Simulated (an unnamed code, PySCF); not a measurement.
# What r²SCAN and CCSD(T) cost for C4H4FOP

C4H4FOP (SMILES Cc1pcoc1F) has 11 atoms, and is taken here as neutral and with spin multiplicity 1. A run at the CCSD(T)/def2-SVP level (122 basis functions) took 32 s in the unnamed code, on 2 threads of an Arm Neoverse V1.

Neighbour distances include: C–P 1.71 to 1.80 Å, C–F 1.32 Å, C–O 1.34 to 1.36 Å, C–C 1.36 to 1.50 Å. Single points, computed with the unnamed code. Each run used 2 threads of an Arm Neoverse V1.
- MP2 (def2-TZVPP, 284 functions; 11 frozen orbitals): 14 s; energy −670.20162 hartree, correlation energy −1.26608 hartree
- CCSD(T) (def2-SVP, 122 functions; 11 frozen orbitals): 32 s; energy −669.51673 hartree, correlation energy −1.08670 hartree

No cost ratio is given, since the runs differ in settings.

Another geometry was used too. Neighbour distances include: C–P 1.71 to 1.78 Å, C–F 1.33 Å, C–O 1.33 to 1.34 Å, C–C 1.35 to 1.49 Å. NMR calculation with field gradients and fields on a grid, computed with PySCF 2.14.0 (with in-house routines). Settings: pcSseg-1 (146 functions); density fitting; PBE0. Result: mean C shielding 68.2 ppm, mean H shielding 27.78 ppm, HOMO–LUMO gap 5.80 eV.

Neighbour distances include: C–P 1.71 to 1.78 Å, C–F 1.33 Å, C–O 1.33 to 1.34 Å, C–C 1.35 to 1.49 Å. Single point, computed with the unnamed code. Settings: def2-SVP (122 functions); no search from other starts. r²SCAN-D4 took 2.7 s on 2 threads of an Arm Neoverse V1. Result: energy −670.67321 hartree.

The CCSD(T)/def2-SVP run was launched with `dft run input.yaml --threads 2 --pin off --max-ram 4350MiB --events-out events.jsonl --progress --plain --runs-dir runs`.

Each time is the wall time of a single run on a shared host, where other jobs can slow it. The times of the unnamed code are those of a development build of December 2026. Unless noted, its times include a search for a lower state from other starts. The results hold for the settings shown, and need not be converged.
